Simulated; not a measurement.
# C2H11BN2Si2: results and run times by method

C2H11BN2Si2 (SMILES C=CB(N)N([SiH3])[SiH3]) has 18 atoms, and is taken here as neutral and with spin multiplicity 1. A run at the r²SCAN-D4/def2-SVP level (161 basis functions) took 2.1 s, on 4 threads of an Arm Neoverse V2. Every run below took under ten seconds.

Neighbour distances include: Si–N 1.74 Å, C–C 1.33 Å, B–N 1.40 to 1.45 Å, B–C 1.57 Å. Single points, computed with an electronic-structure code. Each run used 4 threads of an Arm Neoverse V2.
- r²SCAN-D4 (def2-SVP, 161 functions; no search from other starts): 2.1 s; energy −795.73676 hartree
- HF (STO-3G, 54 functions): 0.22 s; energy −784.36990 hartree

No cost ratio is given, since the runs differ in settings.

The r²SCAN-D4/def2-SVP run was launched with `dft run input.yaml --threads 4 --pin off --max-ram 7830MiB --events-out events.jsonl --progress --plain --runs-dir runs`.

Each time is the wall time of a single run on a shared host, where other jobs can slow it. The times of the program are those of a development build of December 2026. Unless noted, its times include a search for a lower state from other starts. The results hold for the settings shown, and need not be converged.
